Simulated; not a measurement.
# How long does CCSD(T) take for CH4AlClS2?

CH4AlClS2 has 9 atoms, and is taken here as neutral and with spin multiplicity 1. A run at the CCSD(T)/def2-TZVPP level (255 basis functions) finished in 82 s, on 4 threads of an Intel Xeon Platinum 8375C (Ice Lake). Every run below took under five minutes.

Neighbour distances include: Al–Cl 2.11 Å, Al–S 2.18 to 2.54 Å, C–S 1.86 Å, Al–C 1.93 Å. Single points, computed with an electronic-structure code. Each one ran with 4 threads of an Intel Xeon Platinum 8375C (Ice Lake).

| Method | Basis | Energy (hartree) | Correlation energy (hartree) | HOMO–LUMO gap (eV) | Dipole (D) | Wall time | Notes |
| --- | --- | --- | --- | --- | --- | --- | --- |
| LDA | def2-TZVPP (255 functions) | −1534.05842 | – | 4.53 | – | 2.2 s |  |
| BLYP-D4 | def2-TZVPP (255 functions) | −1539.70520 | – | 4.55 | – | 2.1 s |  |
| B97M-V | def2-TZVPP (255 functions) | −1539.34138 | – | 5.16 | – | 7.5 s |  |
| r²SCAN-D4 | def2-TZVPP (255 functions) | −1539.58859 | – | 5.18 | 1.86 | 4.1 s | also forces |
| HSE06-D4 | def2-TZVPP (255 functions) | −1539.10440 | – | 5.91 | – | 4.7 s |  |
| PBE0-D4 | def2-TZVPP (255 functions) | −1539.13570 | – | 6.69 | – | 3.7 s |  |
| r²SCAN0-D4 | def2-TZVPP (255 functions) | −1539.56936 | – | 7.05 | – | 5.5 s |  |
| PBE-QIDH | def2-TZVPP (255 functions) | −1538.78115 | – | – | – | 5.5 s | 21 frozen orbitals |
| MP2 | def2-QZVPP (457 functions) | −1537.77152 | −0.86078 | – | – | 27 s | 21 frozen orbitals |
| RPA@PBE | def2-TZVPP (255 functions) | −1538.14435 | −1.33815 | – | – | 4.2 s | 21 frozen orbitals |
| CCSD(T) | def2-TZVPP (255 functions) | −1537.76083 | −0.89374 | – | – | 82 s | 21 frozen orbitals |

At the same numerical settings on the same kind of machine, PBE-QIDH/def2-TZVPP took about 2.5 times as long as LDA/def2-TZVPP, RPA@PBE/def2-TZVPP about 1.9 times and CCSD(T)/def2-TZVPP about 37 times. No ratio to LDA/def2-TZVPP is drawn for r²SCAN-D4/def2-TZVPP or MP2/def2-QZVPP, since the runs differ in settings.

The CCSD(T)/def2-TZVPP run was launched with `dft run in.yaml --threads 4 --pin off --events-out ev --progress --plain --max-ram 10444MiB`.

Times are wall-clock times, each measured once on a host shared with other jobs, which makes it rough. The times of the program are those of a development build of December 2026. Unless noted, its times include a search for a lower state from other starts. Results belong to these settings; their convergence is not shown here.
